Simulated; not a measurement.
# Timings for CH7OSiTe: HF and r²SCAN

CH7OSiTe (SMILES C[OH+][SiH2][TeH]) has 11 atoms, and is taken here with a charge of +1 and with spin multiplicity 1. A run at the r²SCAN-D4/def2-SVP level (107 basis functions) took 3.9 s, on 2 threads of an Intel Xeon at 2.5 GHz (Skylake/Cascade Lake).

Neighbour distances include: Si–Te 2.48 Å, Si–O 1.91 Å, C–O 1.44 Å, Te–H 1.64 Å. Single points, computed with an electronic-structure code. Each one ran with 2 threads of an Intel Xeon at 2.5 GHz (Skylake/Cascade Lake).

| Method | Basis | Energy (hartree) | Wall time | Notes |
| --- | --- | --- | --- | --- |
| r²SCAN-D4 | def2-SVP (107 functions) | −674.62369 | 3.9 s | no search from other starts; core potential |
| HF | STO-3G (53 functions) | −6947.92837 | 1.2 s |  |

No cost ratio is given, since the runs differ in settings.

The r²SCAN-D4/def2-SVP run was launched with `dft run input.yaml --threads 2 --pin off --max-ram 4350MiB --events-out events.jsonl --progress --plain --runs-dir runs`.

Times are wall-clock times, each measured once on a host shared with other jobs, which makes it rough. The program was a development build of December 2026, and later builds may differ in speed. Unless noted, its times include a search for a lower state from other starts. Results belong to these settings; their convergence is not shown here.
